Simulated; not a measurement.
# Al2BH4O5Cl3 at 12 levels of theory: results, times and hardware

Al2BH4O5Cl3 has 15 atoms, and is taken here as neutral and with spin multiplicity 1. A run at the CCSD(T)/def2-TZVPP level (452 basis functions) needed 44 s, on one NVIDIA H100 GPU and 4 threads of an AMD EPYC 7R13 (Zen 3).

Neighbour distances include: Al–Cl 2.49 to 2.57 Å, Al–Al 2.99 Å, B–Cl 1.73 to 1.83 Å, Al–O 1.68 to 1.81 Å. The geometry need not be a minimum. Single points, run with an electronic-structure code.

| Method | Basis | Energy (hartree) | Correlation energy (hartree) | HOMO–LUMO gap (eV) | Wall time | Hardware | Notes |
| --- | --- | --- | --- | --- | --- | --- | --- |
| LDA | def2-TZVPP (452 functions) | −2260.11721 | – | – | 4.6 s | 1 × NVIDIA H100 + 4 threads, AMD EPYC 7R13 (Zen 3) |  |
| PBE-D4 | def2-TZVPP (452 functions) | −2268.35121 | – | – | 4.3 s | 1 × NVIDIA H100 + 4 threads, AMD EPYC 7R13 (Zen 3) |  |
| B97M-V | def2-TZVPP (452 functions) | −2269.03349 | – | – | 7.0 s | 1 × NVIDIA H100 + 4 threads, AMD EPYC 7R13 (Zen 3) |  |
| r²SCAN-D4 | def2-TZVPP (452 functions) | −2269.28716 | – | – | 4.6 s | 1 × NVIDIA H100 + 4 threads, AMD EPYC 7R13 (Zen 3) |  |
| HF | STO-3G (79 functions) | −2238.11025 | – | – | 0.60 s | 4 threads, AMD EPYC 7R13 (Zen 3) |  |
| B3LYP-D4 | def2-TZVPP (452 functions) | −2269.72707 | – | – | 4.4 s | 1 × NVIDIA H100 + 4 threads, AMD EPYC 7R13 (Zen 3) |  |
| PBE0-D4 | def2-TZVPP (452 functions) | −2268.50573 | – | 8.14 | 6.0 s | 1 × NVIDIA H100 + 4 threads, AMD EPYC 7R13 (Zen 3) |  |
| ωB97M-V | def2-TZVPP (452 functions) | −2269.41691 | – | – | 6.5 s | 1 × NVIDIA H100 + 4 threads, AMD EPYC 7R13 (Zen 3) |  |
| B2PLYP | def2-TZVPP (452 functions) | −2268.73786 | – | – | 7.0 s | 1 × NVIDIA H100 + 4 threads, AMD EPYC 7R13 (Zen 3) | 31 frozen orbitals |
| MP2 | def2-QZVPP (812 functions) | −2266.70320 | −2.20271 | – | 9.5 s | 1 × NVIDIA H100 + 4 threads, AMD EPYC 7R13 (Zen 3) | 31 frozen orbitals |
| RPA@PBE | def2-TZVPP (452 functions) | −2267.42900 | −3.13760 | – | 7.5 s | 1 × NVIDIA H100 + 4 threads, AMD EPYC 7R13 (Zen 3) | 31 frozen orbitals |
| CCSD(T) | def2-TZVPP (452 functions) | −2266.58748 | −2.15945 | – | 44 s | 1 × NVIDIA H100 + 4 threads, AMD EPYC 7R13 (Zen 3) | 31 frozen orbitals |

No ratio to PBE-D4/def2-TZVPP is drawn for the higher levels, because of different settings or a GPU on a shared host.

The CCSD(T)/def2-TZVPP run was launched with `dft run in.yaml --threads 4 --pin off --events-out ev --progress --plain --max-ram 66560MiB --backend cuda --devices 0, --max-vram 37GiB`.

Each time is the wall time of a single run on a shared host, where other jobs can slow it. Other jobs may have used the GPU too. The times of the program are those of a development build of December 2026. Unless noted, its times include a search for a lower state from other starts. Results belong to these settings; their convergence is not shown here.
